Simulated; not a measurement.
# The cost of calculations on C4H8N2Si

C4H8N2Si (SMILES [SiH3]Cc1ncc[nH]1) has 15 atoms, and is taken here as neutral and with spin multiplicity 1. A run at the CCSD(T)/def2-SVP level (142 basis functions) took 22 s, on 4 threads of an Arm Neoverse V1. Every run below took under a minute.

Neighbour distances include: Si–C 1.91 Å, C–N 1.33 to 1.38 Å, C–C 1.39 to 1.49 Å, Si–H 1.50 to 1.51 Å. Single points, run with an electronic-structure code. Each one ran with 4 threads of an Arm Neoverse V1.

| Method | Basis | Energy (hartree) | Correlation energy (hartree) | Wall time | Notes |
| --- | --- | --- | --- | --- | --- |
| MP2 | def2-TZVPP (340 functions) | −555.23914 | −1.18047 | 8.4 s | 11 frozen orbitals |
| CCSD(T) | def2-SVP (142 functions) | −554.72110 | −1.05863 | 22 s | 11 frozen orbitals |

No cost ratio is given, since the runs differ in settings.

Another geometry was used too. Neighbour distances include: Si–C 1.91 Å, C–N 1.31 to 1.37 Å, C–C 1.36 to 1.48 Å, Si–H 1.46 to 1.47 Å. Single point, run with an electronic-structure code. Settings: def2-SVP (142 functions); no search from other starts. r²SCAN-D4 took 1.7 s on 4 threads of an Arm Neoverse V1. Result: energy −555.76623 hartree.

The CCSD(T)/def2-SVP run was launched with `dft run input.yaml --threads 4 --pin off --max-ram 7830MiB --events-out events.jsonl --progress --plain --runs-dir runs`.

Times are wall-clock times, each measured once on a shared host, where other jobs can slow it. The program was a development build of December 2026, and later builds may differ in speed. Unless noted, its times include a search for a lower state from other starts. Results belong to these settings; their convergence is not shown here.
